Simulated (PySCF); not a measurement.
# How long does CAM-B3LYP take for C2H6Ce?

C2H6Ce has 9 atoms, and is taken here with a charge of +1 and with spin multiplicity 1. A run at the CAM-B3LYP level (91 basis functions) finished in 6.1 s in PySCF, on 2 threads of an Arm Neoverse V1, building on an earlier run. Every run below took under ten seconds.

Neighbour distances: Ce–C 2.36 Å, C–H 1.11 Å. Single points with forces, run with PySCF 2.14.0. Settings: Ce lcecp-1-SVP with ECP47, C def2-SVP, H def2-SVP (91 functions); density fitting; one f electron in the core, outside the multiplicity; started from an earlier run. Hardware for each run: 2 threads of an Arm Neoverse V1.
- BP86: 5.4 s; energy −111.79823 hartree, HOMO–LUMO gap 2.91 eV
- CAM-B3LYP: 6.1 s; energy −111.63661 hartree, HOMO–LUMO gap 6.44 eV

No ratio is drawn from the two times, because of a start from an earlier run.

The CAM-B3LYP run was launched with `OMP_NUM_THREADS=2 python run.py`.

Each time is the wall time of a single run on a shared host, where other jobs can slow it. Results belong to these settings; their convergence is not shown here.
